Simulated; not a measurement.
What PBE and CCSD(T) cost for CuN2H8O2

CuN2H8O2 has 13 atoms, and is taken here with a charge of +1 and with spin multiplicity 3, which need not be its ground state. A run at the CCSD(T)/def2-SVP level (127 basis functions) finished in 3.0 min, on 4 threads of an Arm Neoverse N1, building on an earlier run.

Neighbour distances: Cu–O 1.88 Å, Cu–N 2.09 Å, O–H 0.97 Å, N–H 1.02 to 1.04 Å. Single points, computed with an electronic-structure code. Settings: unrestricted; no search from other starts. Each one ran with 4 threads of an Arm Neoverse N1.

Method   Basis                      Energy (hartree)  Correlation energy (hartree)  Wall time  Notes
PBE-D4   def2-TZVP (217 functions)  −1904.63015       –                             7.5 s      started from an earlier run
LC-ωPBE  def2-TZVP (217 functions)  −1904.76706       –                             30 s       started from an earlier run
PBE0-D4  def2-TZVP (217 functions)  −1904.60731       –                             18 s
CCSD(T)  def2-SVP (127 functions)   −1902.61315       −1.03954                      3.0 min    13 frozen orbitals; started from an earlier run

No ratio to PBE-D4/def2-TZVP is drawn for LC-ωPBE/def2-TZVP, PBE0-D4/def2-TZVP or CCSD(T)/def2-SVP, because of different settings or a start from an earlier run.

The starting geometry is the same as above. Geometry optimisation, computed with an electronic-structure code. Settings: def2-SVP (127 functions); unrestricted; no search from other starts. r²SCAN-D4 took 1.8 min on 4 threads of an Arm Neoverse N1. Result: energy −1904.47573 hartree.

The CCSD(T)/def2-SVP run was launched with:
    dft run in.yaml --threads 4 --pin off --events-out ev --progress --plain --max-ram 4787MiB

Times are wall-clock times, each measured once on a shared host, where other jobs can slow it. The times of the program are those of a development build of December 2026. The results hold for the settings shown, and need not be converged.
